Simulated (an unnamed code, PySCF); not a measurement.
# The cost of calculations on C4H12Si

C4H12Si (SMILES CC[SiH2]CC) has 17 atoms, and is taken here as neutral and with spin multiplicity 1. A run at the CCSD(T)/def2-TZVPP level (334 basis functions) took 22 min in the unnamed code, on 4 threads of an Arm Neoverse V2.

Neighbour distances: Si–C 1.88 Å, C–C 1.53 Å, Si–H 1.49 Å, C–H 1.09 to 1.10 Å. Single points, computed with the unnamed code. Each one ran with 4 threads of an Arm Neoverse V2.

| Method | Basis | Energy (hartree) | Correlation energy (hartree) | HOMO–LUMO gap (eV) | Dipole (D) | Wall time | Notes |
| --- | --- | --- | --- | --- | --- | --- | --- |
| LDA | def2-TZVPP (334 functions) | −446.50927 | – | 6.73 | – | 1.9 s |  |
| revPBE-D4 | def2-TZVPP (334 functions) | −449.14400 | – | 6.94 | – | 3.2 s |  |
| B97M-V | def2-TZVPP (334 functions) | −449.15223 | – | 7.33 | – | 13 s |  |
| r²SCAN-D4 | def2-TZVPP (334 functions) | −449.09183 | – | 7.72 | 0.86 | 7.5 s | also forces |
| HF | aug-pcseg-2 (510 functions) | −447.46249 | – | – | 0.76 | 12 s | also forces |
| CAM-B3LYP-D4 | def2-TZVPP (334 functions) | −449.13916 | – | 11.13 | – | 5.5 s |  |
| HSE06-D4 | def2-TZVPP (334 functions) | −448.88794 | – | 8.16 | – | 4.9 s |  |
| PBE0-D4 | def2-TZVPP (334 functions) | −448.90622 | – | 8.94 | – | 4.7 s |  |
| PBE-QIDH | def2-TZVPP (334 functions) | −448.79286 | – | – | – | 9.0 s | 9 frozen orbitals |
| MP2 | def2-QZVPP (658 functions) | −448.38463 | −0.89641 | – | – | 49 s | 9 frozen orbitals |
| RPA@PBE | def2-TZVPP (334 functions) | −448.89501 | −1.47640 | – | – | 9.5 s | 9 frozen orbitals |
| CCSD(T) | def2-TZVPP (334 functions) | −448.41757 | −0.94605 | – | – | 22 min | 9 frozen orbitals |

On like hardware and at like settings, PBE-QIDH/def2-TZVPP took about 4.9 times as long as LDA/def2-TZVPP, RPA@PBE/def2-TZVPP about 5.1 times and CCSD(T)/def2-TZVPP about 720 times. No ratio to LDA/def2-TZVPP is drawn for r²SCAN-D4/def2-TZVPP or MP2/def2-QZVPP, since the runs differ in settings.

Another geometry was used too. Neighbour distances: Si–C 1.89 Å, C–C 1.53 Å, Si–H 1.50 Å, C–H 1.10 Å. NMR calculations, run with PySCF 2.14.0 (with in-house routines). Settings: pcSseg-1 (152 functions); density fitting. Each run used 1 thread of an Arm Neoverse V1.

| Method | Mean C shielding (ppm) | Mean H shielding (ppm) | HOMO–LUMO gap (eV) | Notes |
| --- | --- | --- | --- | --- |
| KT2 | 173.6 | 29.76 | 7.03 |  |
| PBE0 | 176.2 | 29.91 | 9.24 | also field gradients and fields on a grid |

The CCSD(T)/def2-TZVPP run was launched with `dft run in.yaml --threads 4 --pin off --events-out ev --progress --plain --max-ram 11315MiB`.

Times are wall-clock times, each measured once on a shared host, where other jobs can slow it. The unnamed code was a development build of December 2026, and later builds may differ in speed. Unless noted, its times include a search for a lower state from other starts. Results belong to these settings; their convergence is not shown here.
